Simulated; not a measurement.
# C2H8As2: results and run times by method

C2H8As2 (SMILES CC([AsH2])[AsH2]) has 12 atoms, and is taken here as neutral and with spin multiplicity 1. A run at the r²SCAN-D4/def2-SVP level (132 basis functions) needed 9.0 s, on 2 threads of an AMD EPYC (Zen 3). Every run below took under ten seconds.

Neighbour distances: C–As 2.00 Å, C–C 1.52 Å, As–H 1.51 Å, C–H 1.09 to 1.10 Å. Single points, computed with an electronic-structure code. Each one ran with 2 threads of an AMD EPYC (Zen 3).

| Method | Basis | Energy (hartree) | Wall time | Notes |
| --- | --- | --- | --- | --- |
| r²SCAN-D4 | def2-SVP (132 functions) | −4552.08448 | 9.0 s | no search from other starts |
| HF | STO-3G (54 functions) | −4498.03897 | 2.2 s |  |

No cost ratio is given, since the runs differ in settings.

The r²SCAN-D4/def2-SVP run was launched with `dft run input.yaml --threads 2 --pin off --max-ram 4350MiB --events-out events.jsonl --progress --plain --runs-dir runs`.

Times are wall-clock times, each measured once on a host shared with other jobs, which makes it rough. The times of the program are those of a development build of December 2026. Unless noted, its times include a search for a lower state from other starts. Results belong to these settings; their convergence is not shown here.
